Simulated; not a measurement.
# The cost of calculations on Si2NH

Si2NH (SMILES [N-]=[Si]=[SiH]) has 4 atoms, and is taken here with a charge of −1 and with spin multiplicity 2. A run at the r²SCAN-D4/def2-SVPD level (76 basis functions) finished in 2.0 s, on 1 thread of an Intel Xeon 6975P-C (Granite Rapids). Every run below took under ten seconds.

Neighbour distances: Si–Si 2.19 Å, Si–N 1.58 Å, Si–H 1.59 Å. Single points, computed with an electronic-structure code. Settings: unrestricted. Hardware for each run: 1 thread of an Intel Xeon 6975P-C (Granite Rapids).
- r²SCAN-D4 (def2-SVPD, 76 functions; no search from other starts): 2.0 s; energy −633.96875 hartree
- HF (STO-3G, 24 functions): 0.34 s; energy −625.21054 hartree

No ratio is drawn from the two times, since the runs differ in settings. ⟨S²⟩ of the unrestricted determinant reaches 1.77, against 0.75 for a pure spin state.

The r²SCAN-D4/def2-SVPD run was launched with `dft run input.yaml --threads 1 --pin off --max-ram 2610MiB --events-out events.jsonl --progress --plain --runs-dir runs`.

Times are wall-clock times, each measured once on a shared host, where other jobs can slow it. The program was a development build of December 2026, and later builds may differ in speed. Unless noted, its times include a search for a lower state from other starts. Results belong to these settings; their convergence is not shown here.
